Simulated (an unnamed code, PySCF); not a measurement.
Timings for BH2Br: PBE, CCSD(T) and more

BH2Br has 4 atoms, and is taken here with a charge of +1 and with spin multiplicity 2.

Neighbour distances: B–Br 1.89 Å, B–H 1.19 Å. Single points, computed with PySCF 2.14.0. Settings: STO-3G (25 functions); unrestricted. Each one ran with 1 thread of an Intel Xeon 6975P-C (Granite Rapids).

Method   Energy (hartree)  Correlation energy (hartree)  Wall time  Notes
PBE      −2570.93730       –                             5.4 s
SVWN5    −2567.35224       –                             1.9 s
r²SCAN   −2571.48944       –                             7.5 s
B3LYP    −2571.41370       –                             3.9 s
M06-2X   −2571.44088       –                             6.6 s
PBE0     −2571.16251       –                             5.1 s
B2PLYP   −2571.05276       –                             4.5 s      10 frozen orbitals
MP2      −2569.95794       −0.04139                      0.56 s     10 frozen orbitals
CISD     −2569.97379       −0.05723                      0.54 s     10 frozen orbitals
CCSD(T)  −2569.97645       −0.05990                      0.74 s     10 frozen orbitals
CCSDT    −2569.97691       −0.06035                      3.3 s      10 frozen orbitals

With matching settings and hardware, PBE0 took about as long as PBE, B2PLYP about 0.83 times as long and CCSDT about 0.61 times as long. A ratio under one can come from fewer iterations or a quieter host. No ratio to PBE is drawn for MP2, CISD or CCSD(T), because of a very short run. CCSDT lies 0.46 millihartree below CCSD(T).

Another geometry was used too. Neighbour distances: B–Br 1.90 Å, B–H 1.19 Å. Single points, computed with the unnamed code. Settings: unrestricted. Each one ran with 4 threads of an Intel Xeon at 2.7 GHz.

Method     Basis                       Energy (hartree)  Correlation energy (hartree)  Notes
PBE-D4     def2-TZVP (91 functions)    −2599.39879       –                             no search from other starts; started from an earlier run
r²SCAN-D4  def2-TZVP (91 functions)    −2599.79391       –                             no search from other starts; started from an earlier run
PBE0-D4    def2-TZVP (91 functions)    −2599.49035       –
CCSD(T)    def2-TZVPP (107 functions)  −2598.30289       −0.38040                      10 frozen orbitals; no search from other starts; started from an earlier run

No ratio to PBE-D4/def2-TZVP is drawn for r²SCAN-D4/def2-TZVP, PBE0-D4/def2-TZVP or CCSD(T)/def2-TZVPP, because of different settings or a start from an earlier run.

The CCSD(T)/def2-TZVPP run was launched with:
    dft run in.yaml --threads 4 --pin off --events-out ev --progress --plain --max-ram 3916MiB

Times are wall-clock times, each measured once on a shared host, where other jobs can slow it. The unnamed code was a development build of December 2026. The results hold for the settings shown, and need not be converged.
